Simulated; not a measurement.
# How long does r²SCAN take for C7H7NO?

C7H7NO (SMILES C#CC=CC(=C)N=CO) has 16 atoms, and is taken here as neutral and with spin multiplicity 1. A run at the r²SCAN-D4/def2-SVP level (161 basis functions) took 6.9 s, on 2 threads of an Arm Neoverse N1.

Neighbour distances include: C–O 1.34 Å, C–N 1.25 to 1.39 Å, C–C 1.20 to 1.45 Å, O–H 0.97 Å. Single points, run with an electronic-structure code. Hardware for each run: 2 threads of an Arm Neoverse N1.

| Method | Basis | Energy (hartree) | HOMO–LUMO gap (eV) | Wall time | Notes |
| --- | --- | --- | --- | --- | --- |
| r²SCAN-D4 | def2-SVP (161 functions) | −400.28317 | 3.29 | 6.9 s | no search from other starts |
| HF | STO-3G (52 functions) | −393.27452 | – | 0.64 s |  |

No ratio is drawn from the two times, since the runs differ in settings.

The r²SCAN-D4/def2-SVP run was launched with `dft run input.yaml --threads 2 --pin off --max-ram 5220MiB --events-out events.jsonl --progress --plain --runs-dir runs`.

Each time is the wall time of a single run on a shared host, where other jobs can slow it. The program was a development build of December 2026, and later builds may differ in speed. Unless noted, its times include a search for a lower state from other starts. The results hold for the settings shown, and need not be converged.
